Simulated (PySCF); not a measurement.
# How long does ωB97X-D take for C4H7BF2O4?

C4H7BF2O4 (SMILES COC(=O)C(F)(F)CB(O)O) has 18 atoms, and is taken here as neutral and with spin multiplicity 1. An NMR calculation at the ωB97X-D/6-31G* level (168 basis functions) needed 38 s in PySCF, on 1 thread of an Arm Neoverse V2. Every run below took under a minute.

Neighbour distances include: C–F 1.36 to 1.37 Å, C–O 1.20 to 1.43 Å, B–O 1.34 to 1.35 Å, C–C 1.52 to 1.54 Å. NMR calculations, run with PySCF 2.14.0 (with in-house routines). Settings: density fitting. Hardware for each run: 1 thread of an Arm Neoverse V2.

| Method | Basis | Mean C shielding (ppm) | Mean H shielding (ppm) | HOMO–LUMO gap (eV) | Wall time |
| --- | --- | --- | --- | --- | --- |
| OLYP | cc-pVDZ (189 functions) | 105.2 | 28.56 | 5.26 | 45 s |
| ωB97X-D | 6-31G* (168 functions) | 107.9 | 29.18 | 11.83 | 38 s |

No cost ratio is given, since the runs differ in settings.

Times are wall-clock times, each measured once on a host shared with other jobs, which makes it rough. The results hold for the settings shown, and need not be converged.
